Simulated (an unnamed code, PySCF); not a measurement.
# What CCSD(T) cost for C5H12N

C5H12N (SMILES C[NH+]1CCCC1) has 18 atoms, and is taken here with a charge of +1 and with spin multiplicity 1. A run at the CCSD(T)/def2-SVP level (144 basis functions) finished in 49 s in the unnamed code, on 2 threads of an Intel Xeon at 2.7 GHz.

Neighbour distances: C–N 1.47 to 1.48 Å, C–C 1.53 to 1.54 Å, N–H 1.03 Å, C–H 1.09 Å. NMR calculations, run with PySCF 2.14.0 (with in-house routines). Settings: density fitting. Hardware for each run: 1 thread of an Arm Neoverse V2.

| Method | Basis | Mean C shielding (ppm) | Mean H shielding (ppm) | HOMO–LUMO gap (eV) | Notes |
| --- | --- | --- | --- | --- | --- |
| KT3 | 6-31G-J (120 functions) | 149.5 | 29.89 | 8.07 |  |
| PBE0 | pcSseg-1 (162 functions) | 144.5 | 28.52 | 9.88 | also field gradients and fields on a grid |
| WP04 | pcSseg-1 (162 functions) | 130.3 | 28.80 | 9.79 | continuum solvent, cyclohexane |

No ratio to KT3/6-31G-J is drawn for PBE0/pcSseg-1 or WP04/pcSseg-1, since the runs differ in settings.

Another geometry was used too. Neighbour distances: C–N 1.49 to 1.52 Å, C–C 1.53 to 1.56 Å, N–H 1.04 Å, C–H 1.11 Å. Single points, run with the unnamed code. Each run used 2 threads of an Intel Xeon at 2.7 GHz.

| Method | Basis | Energy (hartree) | Correlation energy (hartree) | Wall time | Notes |
| --- | --- | --- | --- | --- | --- |
| MP2 | def2-TZVPP (354 functions) | −251.72014 | −1.06558 | 20 s | 6 frozen orbitals |
| CCSD(T) | def2-SVP (144 functions) | −251.36017 | −0.97864 | 49 s | 6 frozen orbitals |

No ratio is drawn from the two times, since the runs differ in settings.

Neighbour distances: C–N 1.47 to 1.48 Å, C–C 1.53 to 1.54 Å, N–H 1.03 Å, C–H 1.09 Å. Single point, computed with the unnamed code. Settings: def2-SVP (144 functions); no search from other starts. r²SCAN-D4 took 2.7 s on 2 threads of an Intel Xeon at 2.7 GHz. Result: energy −251.92979 hartree.

The CCSD(T)/def2-SVP run was launched with `dft run input.yaml --threads 2 --pin off --max-ram 5220MiB --events-out events.jsonl --progress --plain --runs-dir runs`.

Times are wall-clock times, each measured once on a shared host, where other jobs can slow it. The times of the unnamed code are those of a development build of December 2026. Unless noted, its times include a search for a lower state from other starts. Results belong to these settings; their convergence is not shown here.
